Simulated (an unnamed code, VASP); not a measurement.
The cost of calculations on MgCu2

The system is a crystal of composition MgCu2. A relaxation of cell and atoms at the r²SCAN level (3 atoms, 12×12×16 k mesh) needed 1.9 min in the unnamed code, on 1 thread of an Arm Neoverse V2.

Starting cell: 3 atoms, space group P6/mmm, edges of 4.194, 4.194 and 2.789 Å, angles of 90°, 90° and 120°, 14.16 Å³ per atom. Relaxation of cell and atoms, computed with the unnamed code. Settings: plane waves to 500 eV with PAW; a 12×12×16 k mesh; no spin polarisation. r²SCAN took 1.9 min on 1 thread of an Arm Neoverse V2. Result: relaxed volume 14.07 Å³/atom, no gap.

Another cell: 3 atoms, space group P6/mmm, edges of 4.197, 4.197 and 2.733 Å, angles of 90°, 90° and 120°, 13.89 Å³ per atom. Single point with forces and stress, run with VASP 6.6.1. Settings: plane waves to 600 eV with PAW (Cu, Mg); a 12×12×16 k mesh; no spin polarisation; PBEsol. Result: no gap, pressure 0.3 GPa.

A busy host probably lengthened the run of PBEsol.

The r²SCAN run was launched with:
    dft run input.yaml --threads 1 --pin off --max-ram 2560MiB --backend cpu --events-out ev --progress --plain --runs-dir out

Each time is the wall time of a single run on a host shared with other jobs, which makes it rough. The unnamed code was a development build of December 2026, and later builds may differ in speed. The results hold for the settings shown, and need not be converged.
